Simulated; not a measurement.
# C8H10N2Ni: results and run times by method

C8H10N2Ni has 21 atoms, and is taken here with a charge of +1 and with spin multiplicity 2. A run at the PBE0-D4/def2-TZVP level (415 basis functions) finished in 3.8 min, on 4 threads of an AMD EPYC 9R45 (Zen 5). Every run below took under five minutes.

Neighbour distances include: Ni–N 1.94 Å, Ni–C 1.82 Å, C–N 1.28 to 1.44 Å, C–C 1.22 to 1.45 Å. Single points, run with an electronic-structure code. Settings: unrestricted; no search from other starts. Each one ran with 4 threads of an AMD EPYC 9R45 (Zen 5).
- PBE-D4 (def2-TZVP, 415 functions; started from an earlier run): 9.0 s; energy −1927.73697 hartree
- r²SCAN-D4 (def2-TZVP, 415 functions; started from an earlier run): 17 s; energy −1928.22531 hartree
- HSE06-D3(BJ)-ATM (def2-SVPD, 314 functions): 62 s; energy −1927.04154 hartree
- PBE0-D4 (def2-TZVP, 415 functions): 3.8 min; energy −1927.70852 hartree

No ratio to PBE-D4/def2-TZVP is drawn for r²SCAN-D4/def2-TZVP, HSE06-D3(BJ)-ATM/def2-SVPD or PBE0-D4/def2-TZVP, because of different settings or a start from an earlier run.

The PBE0-D4/def2-TZVP run was launched with `dft run in.yaml --threads 4 --pin off --events-out ev --progress --plain --max-ram 9574MiB`.

Each time is the wall time of a single run on a shared host, where other jobs can slow it. The times of the program are those of a development build of December 2026. Results belong to these settings; their convergence is not shown here.
